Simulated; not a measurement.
How long does CCSDT(Q) take for GeSi?

GeSi has 2 atoms, and is taken here with a charge of −1 and with spin multiplicity 4, which need not be its ground state. A run at the CCSDT(Q)/aug-cc-pVTZ level (109 basis functions) finished in 56 s, on one NVIDIA H100 GPU and 2 threads of an AMD EPYC 7R13 (Zen 3). Every run below took under a minute.

Neighbour distances: Ge–Si 2.46 Å. Single points, run with an electronic-structure code.

Method         Basis                        Energy (hartree)  Correlation energy (hartree)  Wall time  Hardware                                            Notes
PBE            aug-cc-pVTZ (109 functions)  −2366.01478       –                             7.0 s      1 × NVIDIA H100 + 2 threads, AMD EPYC 7R13 (Zen 3)  unrestricted
revPBE         aug-cc-pVTZ (109 functions)  −2366.25965       –                             5.5 s      1 × NVIDIA H100 + 2 threads, AMD EPYC 7R13 (Zen 3)  unrestricted
r²SCAN         aug-cc-pVTZ (109 functions)  −2366.43454       –                             9.5 s      1 × NVIDIA H100 + 2 threads, AMD EPYC 7R13 (Zen 3)  unrestricted; also forces
HF             aug-cc-pVTZ (109 functions)  −2364.28994       –                             26 s       1 thread, AMD EPYC 7R13 (Zen 3)                     unrestricted
B3LYP          aug-cc-pVTZ (109 functions)  −2366.53716       –                             6.5 s      1 × NVIDIA H100 + 2 threads, AMD EPYC 7R13 (Zen 3)  unrestricted
PBE0           aug-cc-pVTZ (109 functions)  −2366.08999       –                             4.5 s      1 × NVIDIA H100 + 2 threads, AMD EPYC 7R13 (Zen 3)  unrestricted; also forces
ωB97M-V        aug-cc-pVTZ (109 functions)  −2366.33362       –                             11 s       1 × NVIDIA H100 + 2 threads, AMD EPYC 7R13 (Zen 3)  unrestricted; also forces
B2PLYP         aug-cc-pVTZ (109 functions)  −2365.93669       –                             6.0 s      1 × NVIDIA H100 + 2 threads, AMD EPYC 7R13 (Zen 3)  19 frozen orbitals; unrestricted
MP2            aug-cc-pVDZ (63 functions)   −2364.34721       −0.14039                      58 s       1 thread, Intel Xeon at 2.5 GHz                     19 frozen orbitals; restricted open-shell
RPA@PBE        aug-cc-pVTZ (109 functions)  −2364.59821       −0.33846                      7.5 s      1 × NVIDIA H100 + 2 threads, AMD EPYC 7R13 (Zen 3)  19 frozen orbitals; unrestricted
MRCISD+Q(5,8)  cc-pVDZ (45 functions)       −2364.37310       –                             50 s       1 thread, Intel Xeon at 2.5 GHz                     frozen core; restricted open-shell
CCSD(T)        aug-cc-pVTZ (109 functions)  −2364.49159       −0.20163                      55 s       1 × NVIDIA H100 + 2 threads, AMD EPYC 7R13 (Zen 3)  19 frozen orbitals; unrestricted; also forces
CCSDT(Q)       aug-cc-pVTZ (109 functions)  −2364.49424       −0.20428                      56 s       1 × NVIDIA H100 + 2 threads, AMD EPYC 7R13 (Zen 3)  19 frozen orbitals; unrestricted

No ratio to PBE/aug-cc-pVTZ is drawn for the higher levels, because of different hardware or settings or searches for a lower state. The highest filled level lies above zero in at least one run, where the extra charge is then held only by the finite basis. CCSDT(Q)/aug-cc-pVTZ lies 2.65 millihartree below CCSD(T)/aug-cc-pVTZ. A busy host probably lengthened the runs of PBE0/aug-cc-pVTZ and MP2/aug-cc-pVDZ.

The CCSDT(Q)/aug-cc-pVTZ run was launched with:
    dft run in.yaml --threads 2 --pin off --events-out ev --progress --plain --max-ram 16896MiB --backend cuda --devices 0, --max-vram 18GiB

Each time is the wall time of a single run on a shared host, where other jobs can slow it. Other jobs may have used the GPU too. The program was a development build of December 2026, and later builds may differ in speed. Unless noted, its times include a search for a lower state from other starts. Results belong to these settings; their convergence is not shown here.
